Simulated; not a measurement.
BePH2: results and run times by method

BePH2 has 4 atoms, and is taken here with a charge of +1 and with spin multiplicity 3, which need not be its ground state. A run at the CCSD(T)/def2-QZVPP level (166 basis functions) needed 16 s, on 4 threads of an Arm Neoverse V1. Every run below took under a minute.

Neighbour distances: Be–P 2.36 Å, P–H 1.43 Å, Be–H 1.40 Å. Single points, computed with an electronic-structure code. Settings: def2-QZVPP (166 functions); unrestricted.

Method   Energy (hartree)  Correlation energy (hartree)  Wall time  Hardware                    Notes
BLYP     −356.87786        –                             11 s       1 thread, Arm Neoverse V1
PBE      −356.68608        –                             9.5 s      1 thread, Arm Neoverse V1
B97M-V   −356.81088        –                             14 s       1 thread, Arm Neoverse V1
r²SCAN   −356.84162        –                             8.0 s      1 thread, Arm Neoverse V1
HF       −356.16221        –                             2.7 s      1 thread, Arm Neoverse V1
B3LYP    −356.90676        –                             5.5 s      1 thread, Arm Neoverse V1
PBE0     −356.71815        –                             4.2 s      1 thread, Arm Neoverse V1
ωB97M-V  −356.83589        –                             13 s       1 thread, Arm Neoverse V1
B2PLYP   −356.73266        –                             7.5 s      1 thread, Arm Neoverse V1   6 frozen orbitals
CCSD(T)  −356.36153        −0.19932                      16 s       4 threads, Arm Neoverse V1  6 frozen orbitals

No ratio to PBE is drawn for the higher levels, because of different hardware or searches for a lower state.

The CCSD(T) run was launched with:
    dft run in.yaml --threads 4 --pin off --events-out ev --progress --plain --max-ram 9574MiB

Times are wall-clock times, each measured once on a shared host, where other jobs can slow it. The times of the program are those of a development build of December 2026. Unless noted, its times include a search for a lower state from other starts. Results belong to these settings; their convergence is not shown here.
